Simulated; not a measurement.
# How long does PBE0 take for C4H10F3InO?

C4H10F3InO has 19 atoms, and is taken here with a charge of +1 and with spin multiplicity 2. A run at the PBE0-D4/def2-TZVP level (358 basis functions) needed 4.3 s, on one NVIDIA H100 GPU and 2 threads of an AMD EPYC 7R13 (Zen 3). Every run below took under ten seconds.

Neighbour distances include: In–F 1.98 Å, In–O 2.27 Å, C–O 1.46 Å, C–C 1.52 Å. Single points, run with an electronic-structure code. Settings: def2-TZVP (358 functions); unrestricted; no search from other starts; core potential. Each one ran with one NVIDIA H100 GPU and 2 threads of an AMD EPYC 7R13 (Zen 3).

| Method | Energy (hartree) | Wall time | Notes |
| --- | --- | --- | --- |
| PBE-D4 | −722.71278 | 3.6 s | started from an earlier run |
| PBE0-D4 | −722.70175 | 4.3 s |  |
| r²SCAN0-D4 | −722.96608 | 4.1 s | started from an earlier run |

No ratio to PBE-D4 is drawn for PBE0-D4 or r²SCAN0-D4, because of different settings or a start from an earlier run.

The PBE0-D4 run was launched with `dft run in.yaml --threads 2 --pin off --events-out ev --progress --plain --max-ram 31744MiB --backend cuda --devices 0, --max-vram 18GiB`.

Times are wall-clock times, each measured once on a host shared with other jobs, which makes it rough. Other jobs may have used the GPU too. The times of the program are those of a development build of December 2026. The results hold for the settings shown, and need not be converged.
